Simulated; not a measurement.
# Timings for TiH4S4: PBE, CCSD(T) and more

TiH4S4 has 9 atoms, and is taken here with a charge of +1 and with spin multiplicity 2. A run at the CCSD(T)/def2-TZVPP level (288 basis functions) finished in 77 s, on one NVIDIA H100 GPU and 2 threads of an AMD EPYC 7R13 (Zen 3).

Neighbour distances: Ti–S 2.27 to 2.28 Å, S–H 1.35 Å. Single points, computed with an electronic-structure code. Settings: unrestricted. Hardware for each run: one NVIDIA H100 GPU and 2 threads of an AMD EPYC 7R13 (Zen 3).

| Method | Basis | Energy (hartree) | Correlation energy (hartree) | Wall time | Notes |
| --- | --- | --- | --- | --- | --- |
| PBE-D4 | def2-TZVPP (288 functions) | −2443.64901 | – | 10 s |  |
| r²SCAN-D4 | def2-TZVPP (288 functions) | −2444.39955 | – | 15 s |  |
| B3LYP-D4 | def2-TZVPP (288 functions) | −2444.62131 | – | 12 s |  |
| PBE0-D4 | def2-TZVPP (288 functions) | −2443.75747 | – | 10 s |  |
| ωB97M-V | def2-TZVPP (288 functions) | −2444.32955 | – | 16 s |  |
| B2PLYP | def2-TZVPP (288 functions) | −2443.84195 | – | 19 s | 25 frozen orbitals |
| MP2 | def2-QZVPP (493 functions) | −2441.94228 | −1.16395 | 80 s | 25 frozen orbitals |
| CCSD(T) | def2-TZVPP (288 functions) | −2441.97961 | −1.26133 | 77 s | 25 frozen orbitals |

No ratio to PBE-D4/def2-TZVPP is drawn for the higher levels, because of different settings or searches for a lower state. ⟨S²⟩ of the unrestricted determinant reaches 1.57, against 0.75 for a pure spin state. The T1 diagnostic reaches 0.077, so coupled cluster is less dependable here than usual. A busy host probably lengthened the run of CCSD(T)/def2-TZVPP.

The CCSD(T)/def2-TZVPP run was launched with `dft run in.yaml --threads 2 --pin off --events-out ev --progress --plain --max-ram 22528MiB --backend cuda --devices 0, --max-vram 18GiB`.

Each time is the wall time of a single run on a shared host, where other jobs can slow it. Other jobs may have used the GPU too. The program was a development build of December 2026, and later builds may differ in speed. Unless noted, its times include a search for a lower state from other starts. Results belong to these settings; their convergence is not shown here.
